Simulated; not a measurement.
# The cost of calculations on GeSi2H3S

GeSi2H3S (SMILES [SiH+]=[Ge]1[SiH2][S]1) has 7 atoms, and is taken here with a charge of +1 and with spin multiplicity 1. A run at the r²SCAN-D4/def2-SVP level (101 basis functions) needed 1.2 s, on 2 threads of an Intel Xeon 6975P-C (Granite Rapids). Every run below took under ten seconds.

Neighbour distances: Ge–S 2.27 Å, Ge–Si 2.50 to 2.52 Å, Si–S 2.15 Å, Si–H 1.46 to 1.51 Å. Single points, computed with an electronic-structure code. Each run used 2 threads of an Intel Xeon 6975P-C (Granite Rapids).

| Method | Basis | Energy (hartree) | HOMO–LUMO gap (eV) | Wall time | Notes |
| --- | --- | --- | --- | --- | --- |
| r²SCAN-D4 | def2-SVP (101 functions) | −3055.03473 | 2.48 | 1.2 s | no search from other starts |
| HF | STO-3G (48 functions) | −3017.67181 | – | 0.20 s |  |

No cost ratio is given, since the runs differ in settings.

The r²SCAN-D4/def2-SVP run was launched with `dft run input.yaml --threads 2 --pin off --max-ram 4350MiB --events-out events.jsonl --progress --plain --runs-dir runs`.

Times are wall-clock times, each measured once on a host shared with other jobs, which makes it rough. The times of the program are those of a development build of December 2026. Unless noted, its times include a search for a lower state from other starts. The results hold for the settings shown, and need not be converged.
